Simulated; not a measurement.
# What r²SCAN and CCSD(T) cost for GaSiHOF

GaSiHOF (SMILES F[SiH][O][Ga]) has 5 atoms, and is taken here as neutral and with spin multiplicity 2. A run at the CCSD(T)/def2-SVP level (83 basis functions) needed 25 s, on 1 thread of an Intel Xeon Platinum 8259CL (Cascade Lake). Every run below took under a minute.

Neighbour distances: Ga–O 1.83 Å, Si–F 1.63 Å, Si–O 1.64 Å, Si–H 1.51 Å. Single points, run with an electronic-structure code. Settings: unrestricted. Hardware for each run: 1 thread of an Intel Xeon Platinum 8259CL (Cascade Lake).
- PBE0 (def2-TZVPD, 186 functions; also forces): 17 s; energy −2389.65739 hartree, dipole 2.51 D
- MP2 (def2-TZVPP, 166 functions; 16 frozen orbitals): 14 s; energy −2388.05843 hartree, correlation energy −0.77728 hartree
- CCSD(T) (def2-SVP, 83 functions; 16 frozen orbitals): 25 s; energy −2387.35166 hartree, correlation energy −0.65820 hartree

No ratio to PBE0/def2-TZVPD is drawn for MP2/def2-TZVPP or CCSD(T)/def2-SVP, since the runs differ in settings.

Another geometry was used too. Neighbour distances: Ga–O 1.80 Å, Si–F 1.63 Å, Si–O 1.61 Å, Si–H 1.46 Å. Single point, computed with an electronic-structure code. Settings: def2-SVP (83 functions); unrestricted; no search from other starts. r²SCAN-D4 took 5.1 s on 1 thread of an Intel Xeon Platinum 8259CL (Cascade Lake). Result: energy −2389.51650 hartree.

The CCSD(T)/def2-SVP run was launched with `dft run input.yaml --threads 1 --pin off --max-ram 2610MiB --events-out events.jsonl --progress --plain --runs-dir runs`.

Times are wall-clock times, each measured once on a host shared with other jobs, which makes it rough. The program was a development build of December 2026, and later builds may differ in speed. Unless noted, its times include a search for a lower state from other starts. Results belong to these settings; their convergence is not shown here.
